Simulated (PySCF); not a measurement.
# How long does PBE0 take for C4H11B2NSi2?

C4H11B2NSi2 (SMILES [SiH3]N([SiH3])B1C=CBC=C1) has 20 atoms, and is taken here as neutral and with spin multiplicity 1. An NMR calculation at the PBE0/pcSseg-1 level (222 basis functions) finished in 84 s in PySCF, on 1 thread of an Arm Neoverse N1. Every run below took under five minutes.

Neighbour distances include: Si–N 1.78 Å, B–N 1.43 Å, C–C 1.35 Å, B–C 1.56 to 1.58 Å. NMR calculations, computed with PySCF 2.14.0 (with in-house routines). Settings: pcSseg-1 (222 functions); density fitting. Each run used 1 thread of an Arm Neoverse N1.
- PBE0 (continuum solvent, dichloromethane): 84 s; mean C shielding 22.1 ppm, mean H shielding 25.21 ppm, HOMO–LUMO gap 4.53 eV
- mPW1PW91: 84 s; mean C shielding 21.9 ppm, mean H shielding 25.36 ppm, HOMO–LUMO gap 4.53 eV

No ratio is drawn from the two times, since the runs differ in settings.

Times are wall-clock times, each measured once on a shared host, where other jobs can slow it. The results hold for the settings shown, and need not be converged.
